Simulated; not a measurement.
# What HF and r²SCAN cost for C3H10OSn

C3H10OSn has 15 atoms, and is taken here as neutral and with spin multiplicity 1. A run at the r²SCAN-D4/def2-SVP level (132 basis functions) took 2.2 s, on 2 threads of an Intel Xeon at 2.7 GHz. Every run below took under ten seconds.

Neighbour distances include: Sn–O 2.55 Å, Sn–C 2.27 Å, C–O 1.41 Å, Sn–H 1.82 Å. Single points, run with an electronic-structure code. Hardware for each run: 2 threads of an Intel Xeon at 2.7 GHz.

| Method | Basis | Energy (hartree) | Wall time | Notes |
| --- | --- | --- | --- | --- |
| r²SCAN-D4 | def2-SVP (132 functions) | −409.62792 | 2.2 s | no search from other starts; core potential |
| HF | STO-3G (57 functions) | −6155.12756 | 0.89 s |  |

No ratio is drawn from the two times, since the runs differ in settings.

The r²SCAN-D4/def2-SVP run was launched with `dft run input.yaml --threads 2 --pin off --max-ram 4350MiB --events-out events.jsonl --progress --plain --runs-dir runs`.

Each time is the wall time of a single run on a host shared with other jobs, which makes it rough. The program was a development build of December 2026, and later builds may differ in speed. Unless noted, its times include a search for a lower state from other starts. The results hold for the settings shown, and need not be converged.
